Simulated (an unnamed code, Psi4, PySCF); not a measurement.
# What PBE and full CI cost for PH

PH has 2 atoms, and is taken here as neutral and with spin multiplicity 3, which need not be its ground state. A run at the full CI/cc-pVTZ level (48 basis functions) needed 17 s in the unnamed code, on one NVIDIA H100 GPU and 2 threads of an AMD EPYC 7R13 (Zen 3).

Neighbour distances: P–H 1.43 Å. The geometry need not be a minimum. Single points, computed with the unnamed code.

| Method | Basis | Energy (hartree) | Correlation energy (hartree) | Wall time | Hardware | Notes |
| --- | --- | --- | --- | --- | --- | --- |
| PBE | cc-pVTZ (48 functions) | −341.72580 | – | 0.45 s | 1 thread, Arm Neoverse V2 | unrestricted |
| r²SCAN | cc-pVTZ (48 functions) | −341.86231 | – | 1.2 s | 1 thread, Arm Neoverse V2 | unrestricted |
| HF | cc-pVTZ (48 functions) | −341.29769 | – | 0.15 s | 1 thread, Arm Neoverse V2 | unrestricted |
| B3LYP | cc-pVTZ (48 functions) | −341.90992 | – | 0.57 s | 1 thread, Arm Neoverse V2 | unrestricted |
| PBE0 | cc-pVTZ (48 functions) | −341.75868 | – | 0.48 s | 1 thread, Arm Neoverse V2 | unrestricted |
| ωB97M-V | cc-pVTZ (48 functions) | −341.86098 | – | 1.6 s | 1 thread, Arm Neoverse V2 | unrestricted |
| B2PLYP | cc-pVTZ (48 functions) | −341.76534 | – | 0.63 s | 1 thread, Arm Neoverse V2 | 5 frozen orbitals; unrestricted |
| MP2 | cc-pVTZ (48 functions) | −341.40553 | −0.11501 | 0.09 s | 1 thread, AMD EPYC 9R45 (Zen 5) | 5 frozen orbitals; restricted open-shell |
| RPA@PBE | cc-pVTZ (48 functions) | −341.51521 | −0.22686 | 0.54 s | 1 thread, Arm Neoverse V2 | 5 frozen orbitals; unrestricted |
| MRCISD+Q(4,4) | cc-pVTZ (48 functions) | −341.43294 | – | 0.64 s | 1 thread, AMD EPYC 7R13 (Zen 3) | frozen core; restricted open-shell |
| CCSD(T) | cc-pVTZ (48 functions) | −341.43244 | −0.13474 | 0.54 s | 1 thread, Arm Neoverse V2 | 5 frozen orbitals; unrestricted |
| CCSD(T) | def2-QZVPP (100 functions) | −341.44432 | −0.14231 | 1.2 s | 4 threads, Arm Neoverse V1 | 5 frozen orbitals; unrestricted |
| CCSDT | aug-cc-pVDZ (36 functions) | −341.40131 | −0.11325 | 1.1 s | 1 thread, AMD EPYC 9R45 (Zen 5) | 5 frozen orbitals; unrestricted |
| CCSDT(Q) | cc-pVTZ (48 functions) | −341.43344 | −0.13574 | 11 s | 1 thread, Arm Neoverse V2 | 5 frozen orbitals; unrestricted |
| CCSDTQ | cc-pVTZ (48 functions) | −341.43341 | −0.14290 | 16 s | 1 × NVIDIA H100 + 2 threads, AMD EPYC 7R13 (Zen 3) | 5 frozen orbitals; restricted open-shell |
| full CI | cc-pVTZ (48 functions) | −341.43340 | – | 17 s | 1 × NVIDIA H100 + 2 threads, AMD EPYC 7R13 (Zen 3) | 5 frozen orbitals; restricted open-shell |

No ratio to PBE/cc-pVTZ is drawn for the higher levels, because of different hardware or settings or searches for a lower state. CCSDT(Q)/cc-pVTZ lies 1.00 millihartree below CCSD(T)/cc-pVTZ.

Neighbour distances at the start: P–H 1.43 Å. Geometry optimisations, run with the unnamed code. Settings: unrestricted.

| Method | Basis | Energy (hartree) | Correlation energy (hartree) | Dipole (D) | Wall time | Hardware | Notes |
| --- | --- | --- | --- | --- | --- | --- | --- |
| PBE-D4 | def2-TZVPP (56 functions) | −341.72234 | – | 0.45 | 1.4 s | 1 thread, Intel Xeon 6975P-C (Granite Rapids) |  |
| r²SCAN-D4 | def2-TZVPP (56 functions) | −341.85797 | – | 0.51 | 2.8 s | 1 thread, Intel Xeon 6975P-C (Granite Rapids) |  |
| B2PLYP | def2-TZVPP (56 functions) | −341.76028 | – | – | 4.3 s | 1 thread, Intel Xeon 6975P-C (Granite Rapids) | 5 frozen orbitals |
| MP2 | def2-TZVPP (56 functions) | −341.39858 | −0.10619 | – | 1.3 s | 1 thread, Intel Xeon 6975P-C (Granite Rapids) | 5 frozen orbitals |
| CCSD(T) | cc-pV(T+d)Z | −341.43371 | −0.13502 | – | 5.4 s | 2 threads, Arm Neoverse V1 | 5 frozen orbitals |

No ratio to PBE-D4/def2-TZVPP is drawn for the higher levels, because of different hardware or settings or possibly different numbers of steps.

Neighbour distances: P–H 1.43 Å. Single points, run with Psi4 1.11. Settings: cc-pVTZ (48 functions); unrestricted.

| Method | Energy (hartree) | Correlation energy (hartree) | Dipole (D) | Hardware | Notes |
| --- | --- | --- | --- | --- | --- |
| PBE | −341.72580 | – | 0.48 | 1 thread, Intel Xeon at 2.5 GHz (Skylake/Cascade Lake) |  |
| r²SCAN | −341.86229 | – | 0.52 | 1 thread, Intel Xeon at 2.5 GHz (Skylake/Cascade Lake) | also forces |
| HF | −341.29770 | – | 0.54 | 1 thread, Intel Xeon Platinum 8488C (Sapphire Rapids) | also forces |
| B3LYP | −341.90993 | – | 0.45 | 1 thread, Intel Xeon at 2.5 GHz (Skylake/Cascade Lake) |  |
| B2PLYP | −341.76534 | – | – | 1 thread, Intel Xeon at 2.5 GHz (Skylake/Cascade Lake) | 5 frozen orbitals; density fitting for correlation |
| MP2 | −341.40398 | −0.10628 | – | 1 thread, Intel Xeon at 2.5 GHz (Skylake/Cascade Lake) | 5 frozen orbitals |
| MP3 | −341.42384 | −0.12614 | – | 1 thread, Intel Xeon at 2.5 GHz (Skylake/Cascade Lake) | 5 frozen orbitals |
| CCSD(T) | −341.43244 | −0.13474 | – | 1 thread, Intel Xeon at 2.5 GHz (Skylake/Cascade Lake) | 5 frozen orbitals |

No ratio to PBE is drawn for the higher levels, since the runs differ in settings. MP2 gives 79 % of the correlation energy of CCSD(T). A busy host probably lengthened the runs of MP2 and CCSD(T).

Another geometry was used too. Neighbour distances: P–H 1.40 Å. Single points, run with PySCF 2.14.0. Settings: unrestricted. Hardware for each run: 1 thread of an Arm Neoverse V1.

| Method | Basis | Energy (hartree) | Correlation energy (hartree) | Dipole (D) | Notes |
| --- | --- | --- | --- | --- | --- |
| PBE | cc-pVTZ (48 functions) | −341.72516 | – | 0.51 |  |
| r²SCAN | cc-pVTZ (48 functions) | −341.86195 | – | 0.56 |  |
| PBE0 | cc-pVTZ (48 functions) | −341.75830 | – | 0.54 |  |
| B2PLYP | cc-pVTZ (48 functions) | −341.76507 | – | – | 5 frozen orbitals |
| MP2 | ccECP-cc-pVDZ (18 functions) | −6.99407 | −0.08068 | – | core potential |
| CISD | ccECP-cc-pVDZ (18 functions) | −7.01364 | −0.10025 | – | core potential |
| CCSD(T) | cc-pVTZ (48 functions) | −341.43210 | −0.13443 | – | 5 frozen orbitals |
| CCSDT | cc-pVTZ (48 functions) | −341.43296 | −0.13529 | – | 5 frozen orbitals |

CCSDT/cc-pVTZ lies 0.86 millihartree below CCSD(T)/cc-pVTZ.

The full CI/cc-pVTZ run was launched with `dft run in.yaml --threads 2 --pin off --events-out ev --progress --plain --max-ram 16896MiB --backend cuda --devices 0, --max-vram 18GiB`.

Times are wall-clock times, each measured once on a shared host, where other jobs can slow it. Other jobs may have used the GPU too. The times of the unnamed code are those of a development build of December 2026. Unless noted, its times include a search for a lower state from other starts. The results hold for the settings shown, and need not be converged.
